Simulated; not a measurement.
The cost of calculations on CH8AlBSi

CH8AlBSi (SMILES B[CH2][AlH2-][SiH2+]) has 12 atoms, and is taken here as neutral and with spin multiplicity 1. A run at the r²SCAN-D4/def2-SVP level (104 basis functions) finished in 2.4 s, on 2 threads of an Arm Neoverse V1. Every run below took under ten seconds.

Neighbour distances include: Al–Si 2.50 Å, Al–C 2.05 Å, B–C 1.51 Å, Si–H 1.49 Å. Single points, computed with an electronic-structure code. Each one ran with 2 threads of an Arm Neoverse V1.

Method     Basis                     Energy (hartree)  Wall time  Notes
r²SCAN-D4  def2-SVP (104 functions)  −599.28073        2.4 s      no search from other starts
HF         STO-3G (36 functions)     −590.97457        0.16 s

No ratio is drawn from the two times, since the runs differ in settings.

The r²SCAN-D4/def2-SVP run was launched with:
    dft run input.yaml --threads 2 --pin off --max-ram 4350MiB --events-out events.jsonl --progress --plain --runs-dir runs

Each time is the wall time of a single run on a host shared with other jobs, which makes it rough. The times of the program are those of a development build of December 2026. Unless noted, its times include a search for a lower state from other starts. Results belong to these settings; their convergence is not shown here.
